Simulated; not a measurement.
# What LDA and CCSD(T) cost for CH4AlBS

CH4AlBS (SMILES [CH3][Al]1[BH][S]1) has 8 atoms, and is taken here as neutral and with spin multiplicity 1. A run at the CCSD(T)/def2-TZVPP level (202 basis functions) took 62 s, on 2 threads of an Arm Neoverse V1.

Neighbour distances include: Al–S 2.22 Å, B–S 1.80 Å, Al–C 1.94 Å, Al–B 2.00 Å. Single points, run with an electronic-structure code. Each run used 2 threads of an Arm Neoverse V1.

| Method | Basis | Energy (hartree) | Correlation energy (hartree) | HOMO–LUMO gap (eV) | Dipole (D) | Wall time | Notes |
| --- | --- | --- | --- | --- | --- | --- | --- |
| LDA | def2-TZVPP (202 functions) | −702.95597 | – | 2.38 | – | 1.6 s |  |
| revPBE-D4 | def2-TZVPP (202 functions) | −705.92090 | – | 2.50 | – | 2.9 s |  |
| B97M-V | def2-TZVPP (202 functions) | −705.90321 | – | 2.84 | – | 13 s |  |
| r²SCAN-D4 | def2-TZVPP (202 functions) | −705.95247 | – | 2.83 | 2.66 | 7.5 s | also forces |
| BHLYP-D4 | def2-TZVPP (202 functions) | −706.01285 | – | 6.19 | – | 4.7 s |  |
| HSE06-D4 | def2-TZVPP (202 functions) | −705.69486 | – | 3.56 | – | 4.7 s |  |
| PBE0-D4 | def2-TZVPP (202 functions) | −705.71290 | – | 4.33 | – | 5.5 s |  |
| PBE-QIDH | def2-TZVPP (202 functions) | −705.52121 | – | – | – | 8.5 s | 12 frozen orbitals |
| MP2 | def2-QZVPP (374 functions) | −704.96548 | −0.55673 | – | – | 30 s | 12 frozen orbitals |
| RPA@PBE | def2-TZVPP (202 functions) | −705.24936 | −0.90417 | – | – | 5.5 s | 12 frozen orbitals |
| CCSD(T) | def2-TZVPP (202 functions) | −704.97597 | −0.58772 | – | – | 62 s | 12 frozen orbitals |

On like hardware and at like settings, PBE-QIDH/def2-TZVPP took about 5.3 times as long as LDA/def2-TZVPP, RPA@PBE/def2-TZVPP about 3.4 times and CCSD(T)/def2-TZVPP about 38 times. No ratio to LDA/def2-TZVPP is drawn for r²SCAN-D4/def2-TZVPP or MP2/def2-QZVPP, since the runs differ in settings.

The CCSD(T)/def2-TZVPP run was launched with `dft run in.yaml --threads 2 --pin off --events-out ev --progress --plain --max-ram 4352MiB`.

Each time is the wall time of a single run on a shared host, where other jobs can slow it. The program was a development build of December 2026, and later builds may differ in speed. Unless noted, its times include a search for a lower state from other starts. The results hold for the settings shown, and need not be converged.
